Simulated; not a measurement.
# Y4 at 10 levels of theory: results, times and hardware

Y4 has 4 atoms, and is taken here as neutral and with spin multiplicity 1. A run at the CCSD(T)/def2-TZVP level (160 basis functions) finished in 49 s, on 4 threads of an Intel Xeon Platinum 8488C (Sapphire Rapids), building on an earlier run.

Neighbour distances: Y–Y 3.13 to 3.39 Å. Single points, computed with an electronic-structure code. Settings: def2-TZVP (160 functions); no search from other starts; core potential; started from an earlier run. Each run used 4 threads of an Intel Xeon Platinum 8488C (Sapphire Rapids).

| Method | Energy (hartree) | Correlation energy (hartree) | HOMO–LUMO gap (eV) | Dipole (D) | Wall time | Notes |
| --- | --- | --- | --- | --- | --- | --- |
| BLYP-D4 | −152.98572 | – | 0.11 | – | 2.7 s |  |
| PBE-D4 | −153.14692 | – | 0.09 | 0.52 | 2.6 s | also forces |
| B97M-V | −153.15702 | – | 0.19 | – | 7.5 s |  |
| r²SCAN-D4 | −153.14371 | – | 0.29 | – | 4.4 s |  |
| HF | −151.30455 | – | 4.47 | – | 2.4 s |  |
| B3LYP-D4 | −153.14497 | – | 1.13 | – | 3.1 s |  |
| CAM-B3LYP-D4 | −152.89285 | – | 3.08 | – | 7.0 s |  |
| PBE0-D4 | −153.05598 | – | 1.34 | – | 3.7 s |  |
| RPA@PBE | −152.76356 | −1.54841 | – | – | 7.0 s | no frozen orbitals |
| CCSD(T) | −152.38388 | −1.07932 | – | – | 49 s | no frozen orbitals |

No ratio to PBE-D4 is drawn for the higher levels, since the runs differ in settings.

The CCSD(T) run was launched with `dft run in.yaml --threads 4 --pin off --events-out ev --progress --plain --max-ram 3916MiB`.

Each time is the wall time of a single run on a shared host, where other jobs can slow it. The program was a development build of December 2026, and later builds may differ in speed. The results hold for the settings shown, and need not be converged.
